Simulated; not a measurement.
InAlF4: results and run times by method

The system is a crystal of composition InAlF4. A run at the r²SCAN level (6 atoms, 6×6×6 k mesh) needed 59 s, on 1 thread of an Arm Neoverse V1.

Cell: 6 atoms, space group I-4, edges of 7.033 Å, angles of 119°, 119° and 91.8°, 41.61 Å³ per atom. Single points with forces and stress, computed with an electronic-structure code. Settings: a 6×6×6 k mesh; no spin polarisation. Each one ran with 1 thread of an Arm Neoverse V1.

Method  Basis        Gap (eV)  Pressure (GPa)  Largest force (eV/Å)  Wall time  Notes
PBE     PAW, 420 eV  4.79      0.0             0.011                 3.4 min    also bands on a path, DOS, Bader charges, populations and fields on a grid
r²SCAN  PAW, 500 eV  5.18      −0.8            0.384                 59 s

No ratio is drawn from the two times, since the runs differ in settings.

The r²SCAN run was launched with:
    dft run input.yaml --threads 1 --pin off --max-ram 2560MiB --backend cpu --events-out ev --progress --plain --runs-dir out

Times are wall-clock times, each measured once on a host shared with other jobs, which makes it rough. The program was a development build of December 2026, and later builds may differ in speed. Gaps are read on the k mesh, which can miss the band edges. Results belong to these settings; their convergence is not shown here.
